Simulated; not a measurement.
# How long does r²SCAN take for CH5KSSn?

CH5KSSn has 9 atoms, and is taken here as neutral and with spin multiplicity 1. A run at the r²SCAN-D4/def2-SVP level (107 basis functions) finished in 6.9 s, on 2 threads of an Intel Xeon at 2.5 GHz (Skylake/Cascade Lake). Every run below took under ten seconds.

Neighbour distances include: K–Sn 3.43 Å, Sn–S 2.52 Å, Sn–C 2.26 Å, K–S 3.08 Å. Single points, run with an electronic-structure code. Each run used 2 threads of an Intel Xeon at 2.5 GHz (Skylake/Cascade Lake).
- r²SCAN-D4 (def2-SVP, 107 functions; no search from other starts; core potential): 6.9 s; energy −1253.31975 hartree
- HF (STO-3G, 59 functions): 3.6 s; energy −6989.86016 hartree

No ratio is drawn from the two times, since the runs differ in settings.

The r²SCAN-D4/def2-SVP run was launched with `dft run input.yaml --threads 2 --pin off --max-ram 4350MiB --events-out events.jsonl --progress --plain --runs-dir runs`.

Each time is the wall time of a single run on a shared host, where other jobs can slow it. The times of the program are those of a development build of December 2026. Unless noted, its times include a search for a lower state from other starts. The results hold for the settings shown, and need not be converged.
